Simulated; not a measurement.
What PBE and CCSD(T) cost for CH4NSi

CH4NSi (SMILES [CH]=[SiH]N) has 7 atoms, and is taken here as neutral and with spin multiplicity 2. A run at the CCSD(T)/def2-TZVPP level (160 basis functions) took 49 s, on 2 threads of an Arm Neoverse V2. Every run below took under a minute.

Neighbour distances include: Si–N 1.69 Å, Si–C 1.66 Å, Si–H 1.48 Å, N–H 1.00 Å. Single points, run with an electronic-structure code. Settings: def2-TZVPP (160 functions); unrestricted. Hardware for each run: 2 threads of an Arm Neoverse V2.

Method     Energy (hartree)  Correlation energy (hartree)  Wall time  Notes
PBE-D4     −384.43442        –                             3.2 s
r²SCAN-D4  −384.62525        –                             5.5 s
B3LYP-D4   −384.73607        –                             3.1 s
PBE0-D4    −384.46923        –                             3.1 s
ωB97M-V    −384.63773        –                             19 s
CCSD(T)    −384.05887        −0.51413                      49 s       7 frozen orbitals

No ratio to PBE-D4 is drawn for the higher levels, because of different settings or searches for a lower state.

The CCSD(T) run was launched with:
    dft run in.yaml --threads 2 --pin off --events-out ev --progress --plain --max-ram 4352MiB

Each time is the wall time of a single run on a shared host, where other jobs can slow it. The program was a development build of December 2026, and later builds may differ in speed. Unless noted, its times include a search for a lower state from other starts. The results hold for the settings shown, and need not be converged.
